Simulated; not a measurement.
The cost of calculations on C2H9ClSi2

C2H9ClSi2 (SMILES C[SiH2]C[SiH2]Cl) has 14 atoms, and is taken here as neutral and with spin multiplicity 1. A run at the CCSD(T)/def2-TZVPP level (314 basis functions) took 6.0 s, on one NVIDIA H100 GPU and 2 threads of an AMD EPYC 7R13 (Zen 3).

Neighbour distances: Si–Cl 2.06 Å, Si–C 1.85 to 1.88 Å, Si–H 1.48 to 1.49 Å, C–H 1.09 to 1.10 Å. Single points, run with an electronic-structure code. Hardware for each run: one NVIDIA H100 GPU and 2 threads of an AMD EPYC 7R13 (Zen 3).

Method     Basis                       Energy (hartree)  Correlation energy (hartree)  HOMO–LUMO gap (eV)  Dipole (D)  Wall time  Notes
PBE-D4     def2-TZVPP (314 functions)  −1120.34579       –                             6.41                2.22        3.6 s      also forces
r²SCAN-D4  def2-TZVPP (314 functions)  −1120.81943       –                             7.08                2.26        3.9 s      also forces
PBE0-D4    def2-TZVPP (314 functions)  −1120.46275       –                             8.56                –           3.8 s
ωB97M-V    def2-TZVPP (314 functions)  −1120.82749       –                             12.44               2.19        5.5 s      also forces
ωB97X-V    def2-TZVPP (314 functions)  −1120.77272       –                             12.91               –           4.1 s
B2PLYP     def2-TZVPP (314 functions)  −1120.49688       –                             –                   –           3.2 s      17 frozen orbitals
MP2        def2-QZVPP (594 functions)  −1119.37747       −0.85637                      –                   –           4.3 s      17 frozen orbitals
CCSD(T)    def2-TZVPP (314 functions)  −1119.38984       −0.90353                      –                   –           6.0 s      17 frozen orbitals

No ratio to PBE-D4/def2-TZVPP is drawn for the higher levels, because of different settings or a GPU on a shared host.

The CCSD(T)/def2-TZVPP run was launched with:
    dft run in.yaml --threads 2 --pin off --events-out ev --progress --plain --max-ram 22528MiB --backend cuda --devices 0, --max-vram 18GiB

Each time is the wall time of a single run on a host shared with other jobs, which makes it rough. Other jobs may have used the GPU too. The program was a development build of December 2026, and later builds may differ in speed. Unless noted, its times include a search for a lower state from other starts. Results belong to these settings; their convergence is not shown here.
